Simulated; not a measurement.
# Timings for C3H7BFN: HF and r²SCAN

C3H7BFN (SMILES BNC1CC1F) has 13 atoms, and is taken here as neutral and with spin multiplicity 1. A run at the r²SCAN-D4/def2-SVP level (119 basis functions) needed 1.8 s, on 2 threads of an Intel Xeon at 2.7 GHz. Every run below took under ten seconds.

Neighbour distances include: C–F 1.37 Å, C–N 1.42 Å, C–C 1.50 to 1.51 Å, B–N 1.38 Å. Single points, run with an electronic-structure code. Each run used 2 threads of an Intel Xeon at 2.7 GHz.
- r²SCAN-D4 (def2-SVP, 119 functions; no search from other starts): 1.8 s; energy −297.57024 hartree
- HF (STO-3G, 37 functions): 0.41 s; energy −292.43689 hartree

No ratio is drawn from the two times, since the runs differ in settings.

The r²SCAN-D4/def2-SVP run was launched with `dft run input.yaml --threads 2 --pin off --max-ram 4350MiB --events-out events.jsonl --progress --plain --runs-dir runs`.

Each time is the wall time of a single run on a host shared with other jobs, which makes it rough. The program was a development build of December 2026, and later builds may differ in speed. Unless noted, its times include a search for a lower state from other starts. Results belong to these settings; their convergence is not shown here.
